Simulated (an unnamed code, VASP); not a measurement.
# TaRe: PBE and r²SCAN

The system is a crystal of composition TaRe. A relaxation of cell and atoms at the r²SCAN level (2 atoms, 18×18×18 k mesh) took 31 s in the unnamed code, on 1 thread of a virtual AMD Turin (Zen 5).

Starting cell: 2 atoms, space group Pm-3m, edges of 3.187 Å, angles of 90°, 16.19 Å³ per atom. Relaxation of cell and atoms, computed with the unnamed code. Further output: fields on a grid. Settings: plane waves to 500 eV with PAW; an 18×18×18 k mesh; no spin polarisation. r²SCAN took 31 s on 1 thread of a virtual AMD Turin (Zen 5). Result: relaxed volume 16.18 Å³/atom, no gap.

Starting cell: 2 atoms, space group Pm-3m, edges of 3.275 Å, angles of 90°, 17.56 Å³ per atom. Relaxation of cell and atoms, computed with VASP 6.6.1. Settings: plane waves to 600 eV with PAW (Re, Ta_pv); a 6×6×6 k mesh; no spin polarisation; PBE. Result: relaxed volume 16.45 Å³/atom, no gap.

A busy host probably lengthened the run of PBE.

The r²SCAN run was launched with `dft run input.yaml --threads 1 --pin off --max-ram 3072MiB --backend cpu --events-out ev --progress --plain --runs-dir out`.

Each time is the wall time of a single run on a shared host, where other jobs can slow it. The times of the unnamed code are those of a development build of December 2026. The results hold for the settings shown, and need not be converged.
